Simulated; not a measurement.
# How long does CCSD(T) take for Sn5?

Sn5 has 5 atoms, and is taken here as neutral and with spin multiplicity 1. A run at the CCSD(T)/def2-SVP level (130 basis functions) took 49 s, on 4 threads of an Arm Neoverse V2, building on an earlier run.

Neighbour distances: Sn–Sn 2.84 to 3.47 Å. Single points, computed with an electronic-structure code. Settings: no search from other starts; core potential; started from an earlier run. Each run used 4 threads of an Arm Neoverse V2.

| Method | Basis | Energy (hartree) | Correlation energy (hartree) | HOMO–LUMO gap (eV) | Dipole (D) | Wall time | Notes |
| --- | --- | --- | --- | --- | --- | --- | --- |
| PBE-D4 | def2-TZVP (250 functions) | −1071.70000 | – | 1.09 | 0.14 | 4.4 s | also forces |
| revPBE-D4 | def2-TZVP (250 functions) | −1071.94019 | – | 1.11 | – | 3.2 s |  |
| r²SCAN-D4 | def2-TZVP (250 functions) | −1072.07843 | – | 1.28 | – | 7.5 s |  |
| PBE0-D4 | def2-TZVP (250 functions) | −1071.71717 | – | 2.30 | – | 9.0 s |  |
| B2PLYP | def2-TZVP (250 functions) | −1070.64222 | – | – | – | 13 s | 20 frozen orbitals |
| CCSD(T) | def2-SVP (130 functions) | −1067.40246 | −0.56247 | – | – | 49 s | 20 frozen orbitals |

No ratio to PBE-D4/def2-TZVP is drawn for the higher levels, since the runs differ in settings.

The CCSD(T)/def2-SVP run was launched with `dft run in.yaml --threads 4 --pin off --events-out ev --progress --plain --max-ram 4787MiB`.

Times are wall-clock times, each measured once on a host shared with other jobs, which makes it rough. The times of the program are those of a development build of December 2026. The results hold for the settings shown, and need not be converged.
